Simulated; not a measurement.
TiCl3F: results and run times by method

TiCl3F has 5 atoms, and is taken here with a charge of −1 and with spin multiplicity 2. A run at the PBE0-D4/def2-TZVPD level (226 basis functions) took 41 s, on 4 threads of an Arm Neoverse V2, building on an earlier run. Every run below took under a minute.

Neighbour distances: Ti–Cl 2.18 Å, Ti–F 1.73 Å. Single points, run with an electronic-structure code. Settings: no search from other starts. Each run used 4 threads of an Arm Neoverse V2.

Method     Basis                       Energy (hartree)  Wall time  Notes
PBE-D4     def2-TZVPD (226 functions)  −2329.49162       14 s       unrestricted; started from an earlier run
r²SCAN-D4  def2-TZVPD (226 functions)  −2330.20993       32 s       unrestricted; started from an earlier run
PBE0-D4    def2-TZVPD (226 functions)  −2329.61758       41 s       unrestricted; started from an earlier run
ωB97M-V    def2-mTZVP (118 functions)  −2330.18897       41 s       restricted open-shell

No ratio to PBE-D4/def2-TZVPD is drawn for r²SCAN-D4/def2-TZVPD, PBE0-D4/def2-TZVPD or ωB97M-V/def2-mTZVP, because of different settings or a start from an earlier run. The highest filled level lies above zero in at least one run, where the extra charge is then held only by the finite basis.

The PBE0-D4/def2-TZVPD run was launched with:
    dft run in.yaml --threads 4 --pin off --events-out ev --progress --plain --max-ram 3916MiB

Times are wall-clock times, each measured once on a shared host, where other jobs can slow it. The times of the program are those of a development build of December 2026. The results hold for the settings shown, and need not be converged.
